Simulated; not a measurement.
# InGaNHF2 at 2 levels of theory: results, times and hardware

InGaNHF2 has 6 atoms, and is taken here as neutral and with spin multiplicity 3, which need not be its ground state. A run at the CCSD(T)/def2-SVP level (105 basis functions) took 35 s, on 2 threads of an Intel Xeon 6975P-C (Granite Rapids). Every run below took under a minute.

Neighbour distances include: In–Ga 3.02 Å, In–F 2.35 Å, In–N 2.53 Å, Ga–F 1.88 Å. Single points, run with an electronic-structure code. Settings: unrestricted; core potential. Each run used 2 threads of an Intel Xeon 6975P-C (Granite Rapids).
- MP2 (def2-TZVPP, 205 functions; 16 frozen orbitals): 32 s; energy −2367.73723 hartree, correlation energy −1.15269 hartree
- CCSD(T) (def2-SVP, 105 functions; 16 frozen orbitals): 35 s; energy −2366.82363 hartree, correlation energy −0.80810 hartree

No cost ratio is given, since the runs differ in settings.

The CCSD(T)/def2-SVP run was launched with `dft run input.yaml --threads 2 --pin off --max-ram 4350MiB --events-out events.jsonl --progress --plain --runs-dir runs`.

Each time is the wall time of a single run on a shared host, where other jobs can slow it. The program was a development build of December 2026, and later builds may differ in speed. Unless noted, its times include a search for a lower state from other starts. The results hold for the settings shown, and need not be converged.
